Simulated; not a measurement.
# C4H5B at 2 levels of theory: results, times and hardware

C4H5B (SMILES B1C=CC=C1) has 10 atoms, and is taken here as neutral and with spin multiplicity 3, which need not be its ground state. A run at the PBE0/def2-TZVPD level (230 basis functions) took 15 s, on 2 threads of an Intel Xeon at 2.5 GHz (Skylake/Cascade Lake). Every run below took under a minute.

Neighbour distances: C–C 1.36 to 1.53 Å, B–C 1.59 Å, C–H 1.10 Å, B–H 1.21 Å. Single point, computed with an electronic-structure code. Settings: def2-TZVPD (230 functions); unrestricted. PBE0 took 15 s on 2 threads of an Intel Xeon at 2.5 GHz (Skylake/Cascade Lake). Result: energy −179.99299 hartree.

Another geometry was used too. Neighbour distances: C–C 1.34 to 1.49 Å, B–C 1.58 Å, C–H 1.08 Å, B–H 1.17 Å. Single point, run with an electronic-structure code. Settings: def2-SVP (95 functions); unrestricted; no search from other starts. r²SCAN-D4 took 4.5 s on 2 threads of an Intel Xeon at 2.5 GHz (Skylake/Cascade Lake). Result: energy −179.91755 hartree.

The PBE0/def2-TZVPD run was launched with `dft run input.yaml --threads 2 --pin off --max-ram 4350MiB --events-out events.jsonl --progress --plain --runs-dir runs`.

Times are wall-clock times, each measured once on a shared host, where other jobs can slow it. The program was a development build of December 2026, and later builds may differ in speed. Unless noted, its times include a search for a lower state from other starts. Results belong to these settings; their convergence is not shown here.
